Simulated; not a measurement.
# How long does r²SCAN take for Cu2SnF4?

The system is a crystal of composition Cu2SnF4. A run at the r²SCAN level (7 atoms, 6×6×6 k mesh) finished in 60 s, on 1 thread of an Intel Xeon 6975P-C (Granite Rapids), building on an earlier run.

Cell: 7 atoms, space group C2, edges of 5.209, 5.411 and 5.418 Å, angles of 87°, 75.1° and 75.2°, 20.38 Å³ per atom. Single points, run with an electronic-structure code. Settings: no spin polarisation. Each run used 1 thread of an Intel Xeon 6975P-C (Granite Rapids).
- PBE (plane waves to 420 eV with PAW; 4×4×4 mesh; also forces and stress): 12 s; gap 1.66 eV, pressure 0.0 GPa
- r²SCAN (plane waves to 500 eV with PAW; 6×6×6 mesh; started from an earlier run; also analysis of states): 60 s; gap 1.79 eV

No cost ratio is given, since the runs differ in settings.

The r²SCAN run was launched with `dft run input.yaml --threads 1 --pin off --max-ram 2560MiB --backend cpu --events-out ev --progress --plain --runs-dir out`.

Times are wall-clock times, each measured once on a host shared with other jobs, which makes it rough. The times of the program are those of a development build of December 2026. Gaps are read on the k mesh, which can miss the band edges. Results belong to these settings; their convergence is not shown here.
